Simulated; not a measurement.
# CH6ClInSi at 2 levels of theory: results, times and hardware

CH6ClInSi has 10 atoms, and is taken here with a charge of +1 and with spin multiplicity 2. A run at the ωB97X-V/def2-mTZVPP level (139 basis functions) needed 53 s, on 4 threads of an Arm Neoverse V1. Every run below took under a minute.

Neighbour distances include: In–Cl 3.04 Å, In–Si 2.58 Å, C–Cl 1.81 Å, Si–C 1.91 Å. Single point with forces, run with an electronic-structure code. Settings: def2-mTZVPP (139 functions); unrestricted; core potential. ωB97X-V took 53 s on 4 threads of an Arm Neoverse V1. Result: energy −981.06296 hartree.

Another geometry was used too. Neighbour distances include: In–Cl 3.03 Å, In–Si 2.54 Å, C–Cl 1.90 Å, Si–C 1.89 Å. The geometry need not be a minimum. Single point with forces, run with an electronic-structure code. Settings: def2-TZVPD (236 functions); restricted open-shell; core potential. wPBEh took 29 s on 4 threads of an Arm Neoverse V1. Result: energy −980.92092 hartree.

The ωB97X-V/def2-mTZVPP run was launched with `dft run in.yaml --threads 4 --pin off --events-out ev --progress --plain --max-ram 10444MiB`.

Each time is the wall time of a single run on a shared host, where other jobs can slow it. The program was a development build of December 2026, and later builds may differ in speed. Unless noted, its times include a search for a lower state from other starts. Results belong to these settings; their convergence is not shown here.
